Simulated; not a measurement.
# How long does CCSD(T) take for SiNHO?

SiNHO has 4 atoms, and is taken here as neutral and with spin multiplicity 5, which need not be its ground state. A run at the CCSD(T)/def2-QZVPP level (214 basis functions) finished in 48 s, on 4 threads of an Arm Neoverse V1. Every run below took under five minutes.

Neighbour distances: Si–N 1.78 Å, N–O 1.19 Å, Si–H 1.52 Å. Single points, computed with an electronic-structure code. Settings: unrestricted.

| Method | Basis | Energy (hartree) | Correlation energy (hartree) | Wall time | Hardware | Notes |
| --- | --- | --- | --- | --- | --- | --- |
| LDA | cc-pVDZ (51 functions) | −417.69805 | – | 1.1 s | 1 thread, Arm Neoverse V2 |  |
| PBE | cc-pVDZ (51 functions) | −419.56501 | – | 1.2 s | 1 thread, Arm Neoverse V2 |  |
| r²SCAN | cc-pVDZ (51 functions) | −419.76336 | – | 3.2 s | 1 thread, Arm Neoverse V2 |  |
| HF | cc-pVDZ (51 functions) | −418.65313 | – | 0.39 s | 1 thread, Arm Neoverse V2 |  |
| B3LYP | cc-pVDZ (51 functions) | −419.86064 | – | 1.5 s | 1 thread, Arm Neoverse V2 |  |
| PBE0 | cc-pVDZ (51 functions) | −419.58799 | – | 1.5 s | 1 thread, Arm Neoverse V2 |  |
| ωB97M-V | cc-pVDZ (51 functions) | −419.77956 | – | 7.5 s | 1 thread, Arm Neoverse V2 |  |
| B2PLYP | cc-pVDZ (51 functions) | −419.60346 | – | 2.0 s | 1 thread, Arm Neoverse V2 | 7 frozen orbitals |
| MP2 | cc-pVDZ (51 functions) | −419.01911 | −0.36597 | 0.75 s | 1 thread, Arm Neoverse V2 | 7 frozen orbitals; no search from other starts |
| RPA@PBE | cc-pVDZ (51 functions) | −419.22851 | −0.60811 | 1.6 s | 1 thread, Arm Neoverse V2 | 7 frozen orbitals |
| CCSD(T) | cc-pVDZ (51 functions) | −419.05543 | −0.40230 | 3.2 s | 1 thread, Arm Neoverse V2 | 7 frozen orbitals |
| CCSD(T) | cc-pVTZ (108 functions) | −419.21417 | −0.50521 | 3.5 s | 1 × NVIDIA H100 + 2 threads, AMD EPYC 7R13 (Zen 3) | 7 frozen orbitals; also forces |
| CCSD(T) | def2-QZVPP (214 functions) | −419.26596 | −0.53875 | 48 s | 4 threads, Arm Neoverse V1 | 7 frozen orbitals |
| CCSDT(Q) | cc-pVDZ (51 functions) | −419.05777 | −0.40463 | 79 s | 1 thread, Arm Neoverse V2 | 7 frozen orbitals |

No ratio to PBE/cc-pVDZ is drawn for the higher levels, because of different hardware or settings or searches for a lower state. CCSDT(Q)/cc-pVDZ lies 2.34 millihartree below CCSD(T)/cc-pVDZ.

The CCSD(T)/def2-QZVPP run was launched with `dft run in.yaml --threads 4 --pin off --events-out ev --progress --plain --max-ram 9574MiB`.

Each time is the wall time of a single run on a shared host, where other jobs can slow it. Other jobs may have used the GPU too. The program was a development build of December 2026, and later builds may differ in speed. Unless noted, its times include a search for a lower state from other starts. Results belong to these settings; their convergence is not shown here.
